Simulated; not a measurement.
# B2Si2PH7: results and run times by method

B2Si2PH7 has 12 atoms, and is taken here as neutral and with spin multiplicity 1. A run at the CCSD(T)/def2-TZVPP level (286 basis functions) needed 2.9 min, on 4 threads of an Arm Neoverse V1.

Neighbour distances include: Si–P 2.19 Å, B–P 2.03 Å, B–Si 1.89 to 2.19 Å, B–B 1.93 Å. Single points, run with an electronic-structure code. Each one ran with 4 threads of an Arm Neoverse V1.

| Method | Basis | Energy (hartree) | Correlation energy (hartree) | HOMO–LUMO gap (eV) | Dipole (D) | Wall time | Notes |
| --- | --- | --- | --- | --- | --- | --- | --- |
| BLYP-D4 | def2-TZVPP (286 functions) | −974.21737 | – | 3.21 | – | 3.5 s |  |
| revPBE-D4 | def2-TZVPP (286 functions) | −974.09205 | – | 3.25 | – | 3.3 s |  |
| B97M-V | def2-TZVPP (286 functions) | −974.04816 | – | 3.52 | – | 15 s |  |
| r²SCAN-D4 | def2-TZVPP (286 functions) | −974.13919 | – | 3.51 | 1.58 | 8.0 s | also forces |
| CAM-B3LYP-D4 | def2-TZVPP (286 functions) | −974.21783 | – | 7.00 | – | 6.5 s |  |
| HSE06-D4 | def2-TZVPP (286 functions) | −973.78973 | – | 4.12 | – | 6.0 s |  |
| PBE0-D4 | def2-TZVPP (286 functions) | −973.81506 | – | 4.87 | – | 5.0 s |  |
| PBE-QIDH | def2-TZVPP (286 functions) | −973.53148 | – | – | – | 9.0 s | 17 frozen orbitals |
| MP2 | def2-QZVPP (534 functions) | −972.71909 | −0.68744 | – | – | 36 s | 17 frozen orbitals |
| RPA@PBE | def2-TZVPP (286 functions) | −973.10266 | −1.16356 | – | – | 7.5 s | 17 frozen orbitals |
| CCSD(T) | def2-TZVPP (286 functions) | −972.74269 | −0.74026 | – | – | 2.9 min | 17 frozen orbitals |

On like hardware and at like settings, PBE-QIDH/def2-TZVPP took about 2.6 times as long as BLYP-D4/def2-TZVPP, RPA@PBE/def2-TZVPP about 2.1 times and CCSD(T)/def2-TZVPP about 50 times. No ratio to BLYP-D4/def2-TZVPP is drawn for r²SCAN-D4/def2-TZVPP or MP2/def2-QZVPP, since the runs differ in settings.

Each time is the wall time of a single run on a host shared with other jobs, which makes it rough. The times of the program are those of a development build of December 2026. Unless noted, its times include a search for a lower state from other starts. Results belong to these settings; their convergence is not shown here.
